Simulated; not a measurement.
# What PBE and CCSDT(Q) cost for Ge2Si

Ge2Si has 3 atoms, and is taken here as neutral and with spin multiplicity 5, which need not be its ground state. A run at the CCSDT(Q)/cc-pVTZ level (120 basis functions) finished in 37 s, on one NVIDIA H100 GPU and 2 threads of an AMD EPYC 7R13 (Zen 3). Every run below took under a minute.

Neighbour distances: Ge–Ge 2.45 Å, Ge–Si 2.35 Å. Single points, run with an electronic-structure code. Settings: cc-pVTZ (120 functions); unrestricted.

| Method | Energy (hartree) | Correlation energy (hartree) | Wall time | Hardware | Notes |
| --- | --- | --- | --- | --- | --- |
| PBE | −4442.68751 | – | 6.0 s | 1 × NVIDIA H100 + 2 threads, AMD EPYC 7R13 (Zen 3) |  |
| r²SCAN | −4443.41025 | – | 8.0 s | 1 × NVIDIA H100 + 2 threads, AMD EPYC 7R13 (Zen 3) |  |
| HF | −4439.64779 | – | 41 s | 1 thread, AMD EPYC 7R13 (Zen 3) |  |
| B3LYP | −4443.55562 | – | 5.5 s | 1 × NVIDIA H100 + 2 threads, AMD EPYC 7R13 (Zen 3) |  |
| HSE06 | −4442.80844 | – | 6.0 s | 1 × NVIDIA H100 + 2 threads, AMD EPYC 7R13 (Zen 3) |  |
| PBE0 | −4442.81222 | – | 3.2 s | 1 × NVIDIA H100 + 2 threads, AMD EPYC 7R13 (Zen 3) |  |
| B2PLYP | −4442.50513 | – | 3.8 s | 1 × NVIDIA H100 + 2 threads, AMD EPYC 7R13 (Zen 3) | 33 frozen orbitals |
| RPA@PBE | −4440.06209 | −0.47301 | 6.5 s | 1 × NVIDIA H100 + 2 threads, AMD EPYC 7R13 (Zen 3) | 33 frozen orbitals |
| CCSD(T) | −4439.93811 | −0.29031 | 43 s | 1 × NVIDIA H100 + 2 threads, AMD EPYC 7R13 (Zen 3) | 33 frozen orbitals |
| CCSDT(Q) | −4439.94317 | −0.29538 | 37 s | 1 × NVIDIA H100 + 2 threads, AMD EPYC 7R13 (Zen 3) | 33 frozen orbitals |

No ratio to PBE is drawn for the higher levels, because of searches for a lower state. ⟨S²⟩ of the unrestricted determinant reaches 6.48, against 6.00 for a pure spin state. CCSDT(Q) lies 5.06 millihartree below CCSD(T). The T1 diagnostic reaches 0.069, so coupled cluster is less dependable here than usual.

The CCSDT(Q) run was launched with `dft run in.yaml --threads 2 --pin off --events-out ev --progress --plain --max-ram 24576MiB --backend cuda --devices 0, --max-vram 18GiB`.

Times are wall-clock times, each measured once on a host shared with other jobs, which makes it rough. Other jobs may have used the GPU too. The times of the program are those of a development build of December 2026. Unless noted, its times include a search for a lower state from other starts. The results hold for the settings shown, and need not be converged.
